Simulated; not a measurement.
How long does CCSD(T) take for AlB2SiNH8?

AlB2SiNH8 has 13 atoms, and is taken here as neutral and with spin multiplicity 1. A run at the CCSD(T)/def2-TZVPP level (289 basis functions) needed 3.2 min, on 4 threads of an Arm Neoverse V2. Every run below took under five minutes.

Neighbour distances include: Al–N 1.76 Å, B–Si 1.87 to 2.39 Å, Al–B 2.22 to 2.25 Å, B–B 1.63 Å. Single points, computed with an electronic-structure code. Hardware for each run: 4 threads of an Arm Neoverse V2.

Method     Basis                       Energy (hartree)  Correlation energy (hartree)  HOMO–LUMO gap (eV)  Dipole (D)  Wall time  Notes
BLYP-D4    def2-TZVPP (289 functions)  −641.18639        –                             3.06                –           2.9 s
revPBE-D4  def2-TZVPP (289 functions)  −641.11243        –                             3.06                –           2.7 s
B97M-V     def2-TZVPP (289 functions)  −641.11671        –                             3.41                –           11 s
r²SCAN-D4  def2-TZVPP (289 functions)  −641.10942        –                             3.36                0.60        7.0 s      also forces
HSE06-D4   def2-TZVPP (289 functions)  −640.83685        –                             4.05                –           4.5 s
LC-ωPBE    def2-TZVPP (289 functions)  −640.97105        –                             9.33                –           3.7 s
PBE0-D4    def2-TZVPP (289 functions)  −640.85756        –                             4.81                –           3.9 s
B2PLYP     def2-TZVPP (289 functions)  −640.87919        –                             –                   –           8.0 s      13 frozen orbitals
MP2        def2-QZVPP (551 functions)  −640.06561        −0.70496                      –                   –           39 s       13 frozen orbitals
RPA@PBE    def2-TZVPP (289 functions)  −640.46186        −1.18314                      –                   –           9.5 s      13 frozen orbitals
CCSD(T)    def2-TZVPP (289 functions)  −640.08858        −0.74925                      –                   –           3.2 min    13 frozen orbitals

On like hardware and at like settings, B2PLYP/def2-TZVPP took about 2.8 times as long as BLYP-D4/def2-TZVPP, RPA@PBE/def2-TZVPP about 3.3 times and CCSD(T)/def2-TZVPP about 66 times. No ratio to BLYP-D4/def2-TZVPP is drawn for r²SCAN-D4/def2-TZVPP or MP2/def2-QZVPP, since the runs differ in settings.

The CCSD(T)/def2-TZVPP run was launched with:
    dft run in.yaml --threads 4 --pin off --events-out ev --progress --plain --max-ram 10444MiB

Times are wall-clock times, each measured once on a host shared with other jobs, which makes it rough. The program was a development build of December 2026, and later builds may differ in speed. Unless noted, its times include a search for a lower state from other starts. The results hold for the settings shown, and need not be converged.
